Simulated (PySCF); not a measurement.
# C4H9F3Si2: results and run times by method

C4H9F3Si2 has 18 atoms, and is taken here as neutral and with spin multiplicity 1. An NMR calculation at the PBE0/pcSseg-1 level (212 basis functions) finished in 72 s in PySCF, on 1 thread of an Arm Neoverse N1. Every run below took under five minutes.

Neighbour distances include: Si–Si 2.62 Å, Si–C 1.87 to 1.93 Å, C–F 1.34 to 1.35 Å, Si–H 1.49 Å. NMR calculations, computed with PySCF 2.14.0 (with in-house routines). Settings: pcSseg-1 (212 functions); density fitting. Each run used 1 thread of an Arm Neoverse N1.

| Method | Mean C shielding (ppm) | Mean H shielding (ppm) | HOMO–LUMO gap (eV) | Wall time | Notes |
| --- | --- | --- | --- | --- | --- |
| B97-2 | 151.3 | 29.93 | 8.01 | 68 s |  |
| PBE0 | 151.6 | 29.79 | 8.23 | 72 s | also field gradients |

No cost ratio is given, since the runs differ in settings.

Times are wall-clock times, each measured once on a host shared with other jobs, which makes it rough. The results hold for the settings shown, and need not be converged.
